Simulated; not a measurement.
# CH4AgAl at 3 levels of theory: results, times and hardware

CH4AgAl has 7 atoms, and is taken here as neutral and with spin multiplicity 1. A run at the CCSD(T)/def2-TZVP level (132 basis functions) needed 40 s, on 1 thread of an Arm Neoverse V2. Every run below took under a minute.

Neighbour distances include: Ag–Al 2.85 Å, Ag–C 2.11 Å, Al–C 1.93 Å, Al–H 1.60 Å. Single points, computed with an electronic-structure code. Settings: core potential. Each run used 1 thread of an Arm Neoverse V2.
- PBE0 (def2-TZVPD, 156 functions; also forces): 5.7 s; energy −429.75135 hartree, HOMO–LUMO gap 4.38 eV, dipole 3.21 D
- CCSD(T) (def2-TZVP, 132 functions; 6 frozen orbitals): 40 s; energy −428.97907 hartree, correlation energy −0.77036 hartree

No ratio is drawn from the two times, since the runs differ in settings.

Another geometry was used too. Neighbour distances include: Ag–Al 2.99 Å, Ag–C 2.14 Å, Al–C 1.96 Å, Al–H 1.56 to 1.58 Å. Single point, computed with an electronic-structure code. Settings: def2-SVP (83 functions); no search from other starts; core potential. r²SCAN-D4 took 2.5 s on 1 thread of an Arm Neoverse V2. Result: energy −429.73989 hartree.

The CCSD(T)/def2-TZVP run was launched with `dft run input.yaml --threads 1 --pin off --max-ram 2610MiB --events-out events.jsonl --progress --plain --runs-dir runs`.

Each time is the wall time of a single run on a host shared with other jobs, which makes it rough. The times of the program are those of a development build of December 2026. Unless noted, its times include a search for a lower state from other starts. The results hold for the settings shown, and need not be converged.
